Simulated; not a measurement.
The cost of calculations on GaB2SiH5

GaB2SiH5 (SMILES [GaH2][B]1B[SiH2]1) has 9 atoms, and is taken here as neutral and with spin multiplicity 1. A run at the CCSD(T)/def2-TZVPP level (222 basis functions) needed 2.6 min, on 2 threads of an Arm Neoverse V1. Every run below took under five minutes.

Neighbour distances include: Ga–B 2.04 Å, B–Si 1.92 to 2.14 Å, B–B 1.50 Å, Ga–H 1.57 Å. Single points, run with an electronic-structure code. Hardware for each run: 2 threads of an Arm Neoverse V1.

Method     Basis                       Energy (hartree)  Correlation energy (hartree)  HOMO–LUMO gap (eV)  Dipole (D)  Wall time  Notes
BLYP-D4    def2-TZVPP (222 functions)  −2267.01939       –                             3.11                –           3.9 s
revPBE-D4  def2-TZVPP (222 functions)  −2266.78107       –                             3.16                –           3.6 s
B97M-V     def2-TZVPP (222 functions)  −2266.56129       –                             3.48                –           19 s
r²SCAN-D4  def2-TZVPP (222 functions)  −2266.89999       –                             3.48                1.49        10 s       also forces
HSE06-D4   def2-TZVPP (222 functions)  −2266.51330       –                             4.06                –           6.5 s
LC-ωPBE    def2-TZVPP (222 functions)  −2266.56888       –                             9.26                –           5.5 s
PBE0-D4    def2-TZVPP (222 functions)  −2266.52493       –                             4.82                –           7.0 s
B2PLYP     def2-TZVPP (222 functions)  −2266.42329       –                             –                   –           11 s       16 frozen orbitals
MP2        def2-QZVPP (423 functions)  −2265.24313       −0.82985                      –                   –           49 s       16 frozen orbitals
RPA@PBE    def2-TZVPP (222 functions)  −2265.28031       −0.98196                      –                   –           7.5 s      16 frozen orbitals
CCSD(T)    def2-TZVPP (222 functions)  −2264.98919       −0.62697                      –                   –           2.6 min    16 frozen orbitals

At the same numerical settings on the same kind of machine, B2PLYP/def2-TZVPP took about 2.8 times as long as BLYP-D4/def2-TZVPP, RPA@PBE/def2-TZVPP about 1.9 times and CCSD(T)/def2-TZVPP about 40 times. No ratio to BLYP-D4/def2-TZVPP is drawn for r²SCAN-D4/def2-TZVPP or MP2/def2-QZVPP, since the runs differ in settings.

The CCSD(T)/def2-TZVPP run was launched with:
    dft run in.yaml --threads 2 --pin off --events-out ev --progress --plain --max-ram 4352MiB

Each time is the wall time of a single run on a host shared with other jobs, which makes it rough. The program was a development build of December 2026, and later builds may differ in speed. Unless noted, its times include a search for a lower state from other starts. Results belong to these settings; their convergence is not shown here.
